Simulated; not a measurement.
# W24NS48: results and run times by method

The system is a supercell of composition W24NS48 with a charge of −1 per cell. A run at the HSE06 level (73 atoms, 1×1×1 shifted k mesh) took 21 s, on one NVIDIA H100 GPU and 4 threads of an AMD EPYC 7R13 (Zen 3), building on an earlier run.

Cell: 73 atoms, edges of 10.833, 10.833 and 12.165 Å, angles of 90°, 90° and 120°, 16.93 Å³ per atom. Single points with forces, run with an electronic-structure code. Settings: no spin polarisation. Each run used one NVIDIA H100 GPU and 4 threads of an AMD EPYC 7R13 (Zen 3).
- PBE (plane waves to 420 eV with PAW (an earlier set); 2×2×2 shifted mesh; started from an earlier run; also populations and analysis of states): 8.5 s; gap 1.12 eV, largest force 0.115 eV/Å
- r²SCAN (plane waves to 500 eV with PAW (an earlier set); 2×2×2 shifted mesh): 10 s; gap 1.25 eV, largest force 0.761 eV/Å
- HSE06 (plane waves to 420 eV with PAW (an earlier set); 1×1×1 shifted mesh; started from an earlier run; also populations and analysis of states): 21 s; gap 2.02 eV, largest force 1.293 eV/Å

No ratio to PBE is drawn for r²SCAN or HSE06, since the runs differ in settings.

Each time is the wall time of a single run on a host shared with other jobs, which makes it rough. Other jobs may have used the GPU too. The program was a development build of December 2026, and later builds may differ in speed. Gaps lie between the cell's highest filled and lowest empty level on the k mesh. The results hold for the settings shown, and need not be converged.
